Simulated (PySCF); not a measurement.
# Timings for C6H7FN2: LDA, PBE0 and more

C6H7FN2 (SMILES [H]N=C1CCCC1(F)C#N) has 16 atoms, and is taken here as neutral and with spin multiplicity 1. An NMR calculation at the PBE0/def2-SVPD level (239 basis functions) took 66 s in PySCF, on 1 thread of an Arm Neoverse V1. Every run below took under five minutes.

Neighbour distances include: C–F 1.38 Å, C–N 1.14 to 1.25 Å, C–C 1.45 to 1.54 Å, N–H 1.02 Å. NMR calculations, run with PySCF 2.14.0 (with in-house routines). Settings: density fitting; continuum solvent, chloroform. Hardware for each run: 1 thread of an Arm Neoverse V1.
- LDA (pcseg-1, 161 functions): 12 s; mean C shielding 106.4 ppm, mean H shielding 27.45 ppm, HOMO–LUMO gap 3.86 eV
- KT2 (STO-3G, 52 functions; also field gradients and a triplet excitation): 7.6 s; mean C shielding 170.2 ppm, mean H shielding 29.41 ppm, HOMO–LUMO gap 4.62 eV
- PBE0 (def2-SVPD, 239 functions): 66 s; mean C shielding 115.2 ppm, mean H shielding 28.02 ppm, HOMO–LUMO gap 6.48 eV

No ratio to LDA/pcseg-1 is drawn for PBE0/def2-SVPD, since the runs differ in settings.

Each time is the wall time of a single run on a shared host, where other jobs can slow it. Results belong to these settings; their convergence is not shown here.
